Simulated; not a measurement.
# Timings for B64CN63H: PBE, HSE06 and more

The system is a supercell of composition B64CN63H with a charge of −1 per cell. A run at the HSE06 level (129 atoms, 1×1×1 shifted k mesh) took 96 s, on one NVIDIA H100 GPU and 4 threads of an AMD EPYC 7R13 (Zen 3), building on an earlier run. Every run below took under five minutes.

Cell: 129 atoms, edges of 9.953, 9.953 and 12.991 Å, angles of 90°, 90° and 120°, 8.64 Å³ per atom. Single points with forces, computed with an electronic-structure code. Settings: spin-polarised; total moment held. Each one ran with one NVIDIA H100 GPU and 4 threads of an AMD EPYC 7R13 (Zen 3).

| Method | Basis | k mesh | Gap (eV) | Largest force (eV/Å) | Net moment (μB) | Wall time | Notes |
| --- | --- | --- | --- | --- | --- | --- | --- |
| PBE | PAW (an earlier set), 420 eV | 2×2×2 shifted | none | 0.118 | 1.00 | 37 s | started from an earlier run; also populations, field gradients and analysis of states |
| r²SCAN | PAW (an earlier set), 500 eV | 1×1×1 shifted | 0.11 | 0.254 | 1.00 | 31 s |  |
| HSE06 | PAW (an earlier set), 420 eV | 1×1×1 shifted | 0.28 | 0.263 | 1.00 | 96 s | started from an earlier run; also populations, field gradients and analysis of states |

No ratio to PBE is drawn for r²SCAN or HSE06, since the runs differ in settings. At one k point in this cell, the results of HSE06 may be off. A busy host probably lengthened the run of r²SCAN.

Each time is the wall time of a single run on a shared host, where other jobs can slow it. Other jobs may have used the GPU too. The times of the program are those of a development build of December 2026. With spin, its times can include a search for a lower state. Gaps lie between the cell's highest filled and lowest empty level on the k mesh. The 1×1×1 mesh is coarse, and a denser one would cost more. Results belong to these settings; their convergence is not shown here.
